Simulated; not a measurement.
# What r²SCAN and CCSD(T) cost for C4H9NOS

C4H9NOS (SMILES CSC(C)C(N)=O) has 16 atoms, and is taken here as neutral and with spin multiplicity 1. A run at the CCSD(T)/def2-SVP level (147 basis functions) needed 33 s, on 4 threads of an Arm Neoverse V1.

Neighbour distances include: C–S 1.82 to 1.85 Å, C–O 1.22 Å, C–N 1.36 Å, C–C 1.53 to 1.55 Å. Single points, computed with an electronic-structure code. Hardware for each run: 4 threads of an Arm Neoverse V1.

| Method | Basis | Energy (hartree) | Correlation energy (hartree) | Wall time | Notes |
| --- | --- | --- | --- | --- | --- |
| MP2 | def2-TZVPP (354 functions) | −684.99862 | −1.30044 | 10 s | 11 frozen orbitals |
| CCSD(T) | def2-SVP (147 functions) | −684.37525 | −1.14340 | 33 s | 11 frozen orbitals |

No cost ratio is given, since the runs differ in settings.

Another geometry was used too. Neighbour distances include: C–S 1.81 to 1.84 Å, C–O 1.21 Å, C–N 1.35 Å, C–C 1.52 to 1.53 Å. Single point, run with an electronic-structure code. Settings: def2-SVP (147 functions); no search from other starts. r²SCAN-D4 took 2.0 s on 4 threads of an Arm Neoverse V1. Result: energy −685.50656 hartree.

The CCSD(T)/def2-SVP run was launched with `dft run input.yaml --threads 4 --pin off --max-ram 7830MiB --events-out events.jsonl --progress --plain --runs-dir runs`.

Each time is the wall time of a single run on a host shared with other jobs, which makes it rough. The program was a development build of December 2026, and later builds may differ in speed. Unless noted, its times include a search for a lower state from other starts. Results belong to these settings; their convergence is not shown here.
